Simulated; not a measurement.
# How long does CCSD(T) take for CH7NOSi2?

CH7NOSi2 (SMILES N=C([SiH3])O[SiH3]) has 12 atoms, and is taken here as neutral and with spin multiplicity 1. A run at the CCSD(T)/def2-TZVPP level (275 basis functions) needed 3.4 min, on 4 threads of an Arm Neoverse V1.

Neighbour distances include: Si–O 1.69 Å, Si–C 1.90 Å, C–O 1.35 Å, C–N 1.27 Å. Single points, computed with an electronic-structure code. Each run used 4 threads of an Arm Neoverse V1.

| Method | Basis | Energy (hartree) | Correlation energy (hartree) | HOMO–LUMO gap (eV) | Dipole (D) | Wall time | Notes |
| --- | --- | --- | --- | --- | --- | --- | --- |
| PBE-D4 | def2-TZVPP (275 functions) | −750.88432 | – | 4.91 | 1.32 | 2.9 s | also forces |
| r²SCAN-D4 | def2-TZVPP (275 functions) | −751.23744 | – | 5.37 | 1.38 | 5.5 s | also forces |
| B3LYP-D4 | def2-TZVPP (275 functions) | −751.44713 | – | 6.89 | 1.43 | 6.0 s | also forces |
| PBE0-D4 | def2-TZVPP (275 functions) | −750.94652 | – | 7.34 | – | 3.7 s |  |
| ωB97X-V | def2-TZVPP (275 functions) | −751.23591 | – | 12.02 | – | 9.5 s |  |
| B2PLYP | def2-TZVPP (275 functions) | −751.01226 | – | – | – | 7.0 s | 13 frozen orbitals |
| MP2 | def2-QZVPP (521 functions) | −750.17014 | −0.90769 | – | – | 29 s | 13 frozen orbitals |
| CCSD(T) | def2-TZVPP (275 functions) | −750.16690 | −0.93082 | – | – | 3.4 min | 13 frozen orbitals |

On like hardware and at like settings, r²SCAN-D4/def2-TZVPP took about 1.9 times as long as PBE-D4/def2-TZVPP, and B3LYP-D4/def2-TZVPP about 2.1 times. No ratio to PBE-D4/def2-TZVPP is drawn for the other higher levels, since the runs differ in settings.

The CCSD(T)/def2-TZVPP run was launched with `dft run in.yaml --threads 4 --pin off --events-out ev --progress --plain --max-ram 10444MiB`.

Each time is the wall time of a single run on a host shared with other jobs, which makes it rough. The times of the program are those of a development build of December 2026. Unless noted, its times include a search for a lower state from other starts. Results belong to these settings; their convergence is not shown here.
